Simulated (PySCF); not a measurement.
# The cost of calculations on C6H4ClO2

C6H4ClO2 (SMILES O=C([O-])C1=CC=CC1Cl) has 13 atoms, and is taken here with a charge of −1 and with spin multiplicity 1. A TDDFT calculation at the PBE0/def2-SVPD level (225 basis functions) needed 28 s in PySCF, on 1 thread of an Intel Xeon Platinum 8488C (Sapphire Rapids). Every run below took under five minutes.

Neighbour distances: C–Cl 1.78 Å, C–O 1.23 to 1.24 Å, C–C 1.34 to 1.55 Å, C–H 1.08 to 1.09 Å. TDDFT calculation with polarisability, computed with PySCF 2.14.0 (with in-house routines). Settings: def2-SVPD (225 functions); density fitting. PBE0 (1 singlet) took 28 s on 1 thread of an Intel Xeon Platinum 8488C (Sapphire Rapids). Result: lowest singlet excitation 3.12 eV, HOMO–LUMO gap 4.10 eV.

Another geometry was used too. Neighbour distances: C–Cl 1.81 Å, C–O 1.24 to 1.25 Å, C–C 1.35 to 1.53 Å, C–H 1.09 to 1.10 Å. TDDFT calculation with polarisability, computed with PySCF 2.14.0 (with in-house routines). Settings: def2-SVPD (225 functions); density fitting; continuum solvent, methanol. CAM-B3LYP (6 singlets) took 97 s on 1 thread of an Intel Xeon at 2.5 GHz. Result: lowest singlet excitation 4.11 eV, HOMO–LUMO gap 7.27 eV.

Each time is the wall time of a single run on a host shared with other jobs, which makes it rough. The results hold for the settings shown, and need not be converged.
